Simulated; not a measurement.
# C3H2Cl2O: results and run times by method

C3H2Cl2O (SMILES O=CC(Cl)=CCl) has 8 atoms, and is taken here as neutral and with spin multiplicity 1. A run at the CCSD(T)/def2-SVP level (102 basis functions) needed 8.4 s, on 2 threads of an Intel Xeon. Every run below took under ten seconds.

Neighbour distances: C–Cl 1.73 to 1.74 Å, C–O 1.21 Å, C–C 1.35 to 1.49 Å, C–H 1.09 to 1.11 Å. Single points, run with an electronic-structure code. Each run used 2 threads of an Intel Xeon.
- MP2 (def2-TZVPP, 236 functions; 14 frozen orbitals): 6.9 s; energy −1109.75869 hartree, correlation energy −1.07510 hartree
- CCSD(T) (def2-SVP, 102 functions; 14 frozen orbitals): 8.4 s; energy −1109.05213 hartree, correlation energy −0.90852 hartree

No cost ratio is given, since the runs differ in settings.

Another geometry was used too. Neighbour distances: C–Cl 1.69 to 1.73 Å, C–O 1.20 Å, C–C 1.34 to 1.47 Å, C–H 1.08 to 1.10 Å. Single point, computed with an electronic-structure code. Settings: def2-SVP (102 functions); no search from other starts. r²SCAN-D4 took 1.6 s on 2 threads of an Intel Xeon. Result: energy −1110.50919 hartree.

The CCSD(T)/def2-SVP run was launched with `dft run input.yaml --threads 2 --pin off --max-ram 4350MiB --events-out events.jsonl --progress --plain --runs-dir runs`.

Times are wall-clock times, each measured once on a host shared with other jobs, which makes it rough. The program was a development build of December 2026, and later builds may differ in speed. Unless noted, its times include a search for a lower state from other starts. The results hold for the settings shown, and need not be converged.
